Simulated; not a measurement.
BTeOF at 2 levels of theory: results, times and hardware

BTeOF (SMILES FB1O[Te]1) has 4 atoms, and is taken here as neutral and with spin multiplicity 3, which need not be its ground state. A run at the PBE0/def2-TZVPD level (176 basis functions) finished in 23 s, on 1 thread of an Intel Xeon at 2.5 GHz (Skylake/Cascade Lake). Every run below took under a minute.

Neighbour distances: Te–O 2.20 Å, B–Te 2.15 Å, B–F 1.30 Å, B–O 1.30 Å. Single point, run with an electronic-structure code. Settings: def2-TZVPD (176 functions); unrestricted; core potential. PBE0 took 23 s on 1 thread of an Intel Xeon at 2.5 GHz (Skylake/Cascade Lake). Result: energy −467.87007 hartree.

Another geometry was used too. Neighbour distances: Te–O 2.23 Å, B–Te 2.21 Å, B–F 1.29 Å, B–O 1.25 Å. Single point, run with an electronic-structure code. Settings: def2-SVP (68 functions); unrestricted; no search from other starts; core potential. r²SCAN-D4 took 4.2 s on 1 thread of an Intel Xeon at 2.5 GHz (Skylake/Cascade Lake). Result: energy −467.82578 hartree.

The PBE0/def2-TZVPD run was launched with:
    dft run input.yaml --threads 1 --pin off --max-ram 2610MiB --events-out events.jsonl --progress --plain --runs-dir runs

Each time is the wall time of a single run on a host shared with other jobs, which makes it rough. The program was a development build of December 2026, and later builds may differ in speed. Unless noted, its times include a search for a lower state from other starts. Results belong to these settings; their convergence is not shown here.
